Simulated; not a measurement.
# GaN at 2 levels of theory: results, times and hardware

The system is a periodic cell of composition GaN. A run at the HSE06 level (288 atoms, 1×1×1 k mesh) took 18 min, on one NVIDIA GB300 GPU and 8 threads of an Arm Neoverse V2.

Cell: 288 atoms, space group P6_3mc, edges of 12.713, 16.553 and 15.564 Å, angles of 90°, 11.37 Å³ per atom. Single points with forces, populations and analysis of states, computed with an electronic-structure code. Settings: a 1×1×1 k mesh; no spin polarisation. Each run used one NVIDIA GB300 GPU and 8 threads of an Arm Neoverse V2.

| Method | Basis | Gap (eV) | Largest force (eV/Å) | Wall time |
| --- | --- | --- | --- | --- |
| r²SCAN | PAW, 500 eV | 2.33 | 0.005 | 25 s |
| HSE06 | PAW, 420 eV | 3.20 | 0.019 | 18 min |

No ratio is drawn from the two times, since the runs differ in settings.

Times are wall-clock times, each measured once on a shared host, where other jobs can slow it. Other jobs may have used the GPU too. The program was a development build of December 2026, and later builds may differ in speed. Gaps are read on the k mesh, which can miss the band edges. The results hold for the settings shown, and need not be converged.
